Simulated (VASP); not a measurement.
Hg12Te11Se at 2 levels of theory: results, times and hardware

The system is a supercell of composition Hg12Te11Se. A run at the r²SCAN level (24 atoms, 3×3×2 k mesh) took 4.7 min in VASP, on one NVIDIA H100 GPU and 4 MPI ranks on an AMD EPYC 7R13 (Zen 3).

Cell: 24 atoms, edges of 9.311, 9.311 and 10.423 Å, angles of 90°, 90° and 120°, 32.61 Å³ per atom. Single points with forces and stress, run with VASP 6.6.1. Settings: a 3×3×2 k mesh; no spin polarisation.

Method  Basis                     Gap (eV)  Pressure (GPa)  Largest force (eV/Å)  Wall time  Hardware                                              Notes
PBE     PAW (Hg, Se, Te), 520 eV  0.58      0.5             0.039                 13 min     1 MPI rank, AMD EPYC 9R45 (Zen 5)
r²SCAN  PAW (Hg, Se, Te), 440 eV  0.79      −0.7            0.155                 4.7 min    1 × NVIDIA H100 + 4 MPI ranks, AMD EPYC 7R13 (Zen 3)  also field gradients

No ratio is drawn from the two times, since the runs differ in hardware and settings. The time of r²SCAN includes a first step with PBE, which took 2.0 min. A busy host probably lengthened the run of r²SCAN.

Each step of the r²SCAN run was launched with:
    mpirun -np 4 vasp_std > vasp.out

Times are wall-clock times, each measured once on a shared host, where other jobs can slow it. Other jobs may have used the GPU too. Gaps lie between the cell's highest filled and lowest empty level on the k mesh. The results hold for the settings shown, and need not be converged.
